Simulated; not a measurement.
# Timings for C2H8AlClSi: LDA, CCSD(T) and more

C2H8AlClSi has 13 atoms, and is taken here as neutral and with spin multiplicity 1. A run at the CCSD(T)/def2-TZVPP level (300 basis functions) needed 4.3 min, on 4 threads of an Arm Neoverse V2. Every run below took under five minutes.

Neighbour distances include: Al–Cl 2.46 Å, Al–Si 2.45 Å, C–Cl 1.85 Å, Si–C 1.89 Å. Single points, computed with an electronic-structure code. Each one ran with 4 threads of an Arm Neoverse V2.

| Method | Basis | Energy (hartree) | Correlation energy (hartree) | HOMO–LUMO gap (eV) | Dipole (D) | Wall time | Notes |
| --- | --- | --- | --- | --- | --- | --- | --- |
| LDA | def2-TZVPP (300 functions) | −1068.72148 | – | 4.16 | – | 1.6 s |  |
| revPBE-D4 | def2-TZVPP (300 functions) | −1073.01702 | – | 4.35 | – | 2.9 s |  |
| B97M-V | def2-TZVPP (300 functions) | −1072.96411 | – | 4.70 | – | 14 s |  |
| r²SCAN-D4 | def2-TZVPP (300 functions) | −1073.07668 | – | 4.80 | 1.98 | 6.5 s | also forces |
| BHLYP-D4 | def2-TZVPP (300 functions) | −1073.17084 | – | 7.98 | – | 4.5 s |  |
| HSE06-D4 | def2-TZVPP (300 functions) | −1072.70354 | – | 5.41 | – | 5.5 s |  |
| PBE0-D4 | def2-TZVPP (300 functions) | −1072.72997 | – | 6.17 | – | 4.6 s |  |
| B2PLYP | def2-TZVPP (300 functions) | −1072.75799 | – | – | – | 7.5 s | 17 frozen orbitals |
| MP2 | def2-QZVPP (564 functions) | −1071.64124 | −0.80630 | – | – | 32 s | 17 frozen orbitals |
| RPA@PBE | def2-TZVPP (300 functions) | −1072.07184 | −1.33227 | – | – | 7.0 s | 17 frozen orbitals |
| CCSD(T) | def2-TZVPP (300 functions) | −1071.65688 | −0.85425 | – | – | 4.3 min | 17 frozen orbitals |

On like hardware and at like settings, B2PLYP/def2-TZVPP took about 4.7 times as long as LDA/def2-TZVPP, RPA@PBE/def2-TZVPP about 4.4 times and CCSD(T)/def2-TZVPP about 160 times. No ratio to LDA/def2-TZVPP is drawn for r²SCAN-D4/def2-TZVPP or MP2/def2-QZVPP, since the runs differ in settings.

The CCSD(T)/def2-TZVPP run was launched with `dft run in.yaml --threads 4 --pin off --events-out ev --progress --plain --max-ram 10444MiB`.

Each time is the wall time of a single run on a shared host, where other jobs can slow it. The times of the program are those of a development build of December 2026. Unless noted, its times include a search for a lower state from other starts. Results belong to these settings; their convergence is not shown here.
